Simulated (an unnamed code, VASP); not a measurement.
# Timings for In3Sb2N: PBE, HSE06 and more

The system is a crystal of composition In3Sb2N. A run at the HSE06 level (6 atoms, 6×6×2 k mesh) took 2.5 min in the unnamed code, on 4 threads of an Arm Neoverse N1.

Cell: 6 atoms, space group P3m1, edges of 4.261, 4.261 and 10.726 Å, angles of 90°, 90° and 120°, 28.10 Å³ per atom. Single points with forces and stress, computed with the unnamed code. Settings: no spin polarisation.
- PBE (plane waves to 420 eV with PAW; 6×6×2 mesh): 5.4 s on 4 threads of an Arm Neoverse N1; no gap, pressure 1.9 GPa, largest force 0.142 eV/Å
- r²SCAN (plane waves to 500 eV with PAW; 12×12×4 mesh; also bands on a path): 18 s on 4 threads of an Intel Xeon Platinum 8488C (Sapphire Rapids); no gap, pressure 0.0 GPa, largest force 0.041 eV/Å
- HSE06 (plane waves to 420 eV with PAW; 6×6×2 mesh): 2.5 min on 4 threads of an Arm Neoverse N1; no gap, pressure −0.4 GPa, largest force 0.107 eV/Å

At the same numerical settings on the same kind of machine, HSE06 took about 28 times as long as PBE. No ratio to PBE is drawn for r²SCAN, since the runs differ in hardware and settings.

Starting cell: 6 atoms, space group P3m1, edges of 4.284, 4.284 and 10.979 Å, angles of 90°, 90° and 120°, 29.08 Å³ per atom. Relaxation of cell and atoms, computed with VASP 6.6.1. Settings: plane waves to 660 eV with PAW (In_d, N, Sb); a 6×6×2 k mesh; no spin polarisation. r²SCAN result: relaxed volume 28.15 Å³/atom, no gap.

The HSE06 run was launched with `dft run input.yaml --threads 4 --pin off --max-ram 4608MiB --backend cpu --events-out ev --progress --plain --runs-dir out`.

Each time is the wall time of a single run on a host shared with other jobs, which makes it rough. The unnamed code was a development build of December 2026, and later builds may differ in speed. Results belong to these settings; their convergence is not shown here.
